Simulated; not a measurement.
# Timings for C2H4CuO6: PBE, PBE0 and more

C2H4CuO6 has 13 atoms, and is taken here with a charge of −1 and with spin multiplicity 1. A run at the PBE0-D4/def2-TZVP level (317 basis functions) took 2.9 s, on 4 threads of an AMD EPYC 9R45 (Zen 5). Every run below took under ten seconds.

Neighbour distances: Cu–O 2.05 to 2.19 Å, C–O 1.21 to 1.27 Å, C–C 1.73 Å, O–H 0.98 to 0.99 Å. Single points, computed with an electronic-structure code. Settings: def2-TZVP (317 functions); no search from other starts. Each run used 4 threads of an AMD EPYC 9R45 (Zen 5).

| Method | Energy (hartree) | HOMO–LUMO gap (eV) | Wall time | Notes |
| --- | --- | --- | --- | --- |
| LDA | −2164.21757 | 1.30 | 1.1 s | started from an earlier run |
| PBE-D4 | −2170.06700 | 1.21 | 1.6 s | started from an earlier run |
| PBE0-D4 | −2170.03974 | 3.17 | 2.9 s |  |

No ratio to PBE-D4 is drawn for PBE0-D4, since the runs differ in settings. The highest filled level lies above zero in at least one run, where the extra charge is then held only by the finite basis.

The PBE0-D4 run was launched with `dft run in.yaml --threads 4 --pin off --events-out ev --progress --plain --max-ram 6963MiB`.

Times are wall-clock times, each measured once on a shared host, where other jobs can slow it. The times of the program are those of a development build of December 2026. The results hold for the settings shown, and need not be converged.
